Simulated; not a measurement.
# C2H2BrF at 2 levels of theory: results, times and hardware

C2H2BrF (SMILES C=C(F)Br) has 6 atoms, and is taken here as neutral and with spin multiplicity 3, which need not be its ground state. A run at the PBE0/def2-TZVPD level (189 basis functions) needed 5.7 s, on 2 threads of an Intel Xeon 6975P-C (Granite Rapids). Every run below took under ten seconds.

Neighbour distances: C–Br 1.89 Å, C–F 1.33 Å, C–C 1.33 Å, C–H 1.09 Å. Single point, computed with an electronic-structure code. Settings: def2-TZVPD (189 functions); unrestricted. PBE0 took 5.7 s on 2 threads of an Intel Xeon 6975P-C (Granite Rapids). Result: energy −2750.81494 hartree.

Another geometry was used too. Neighbour distances: C–Br 1.89 Å, C–F 1.33 Å, C–C 1.32 Å, C–H 1.07 to 1.08 Å. Single point, run with an electronic-structure code. Settings: def2-SVP (84 functions); unrestricted; no search from other starts. r²SCAN-D4 took 1.3 s on 2 threads of an Intel Xeon 6975P-C (Granite Rapids). Result: energy −2750.67824 hartree.

The PBE0/def2-TZVPD run was launched with `dft run input.yaml --threads 2 --pin off --max-ram 4350MiB --events-out events.jsonl --progress --plain --runs-dir runs`.

Times are wall-clock times, each measured once on a host shared with other jobs, which makes it rough. The times of the program are those of a development build of December 2026. Unless noted, its times include a search for a lower state from other starts. Results belong to these settings; their convergence is not shown here.
